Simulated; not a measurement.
# What PBE and PBE0 cost for C28H16S7

C28H16S7 has 51 atoms, and is taken here with a charge of +1 and with spin multiplicity 2. A run at the PBE0-D4/def2-SVP level (598 basis functions) needed 29 s, on one NVIDIA H100 GPU and 2 threads of an AMD EPYC 7R13 (Zen 3). Every run below took under a minute.

Neighbour distances: C–S 1.72 to 1.75 Å, C–C 1.38 to 1.44 Å, C–H 1.09 Å. Single points, run with an electronic-structure code. Settings: def2-SVP (598 functions); unrestricted; no search from other starts; density fitting. Hardware for each run: one NVIDIA H100 GPU and 2 threads of an AMD EPYC 7R13 (Zen 3).

| Method | Energy (hartree) | Wall time | Notes |
| --- | --- | --- | --- |
| PBE-D4 | −3859.67496 | 23 s | started from an earlier run |
| PBE0-D4 | −3859.94212 | 29 s |  |

No ratio is drawn from the two times, since the runs differ in settings. A busy host probably lengthened the runs of PBE-D4 and PBE0-D4.

The PBE0-D4 run was launched with `dft run in.yaml --threads 2 --pin off --events-out ev --progress --plain --max-ram 32768MiB --backend cuda --devices 0, --max-vram 18GiB`.

Each time is the wall time of a single run on a host shared with other jobs, which makes it rough. Other jobs may have used the GPU too. The times of the program are those of a development build of December 2026. Results belong to these settings; their convergence is not shown here.
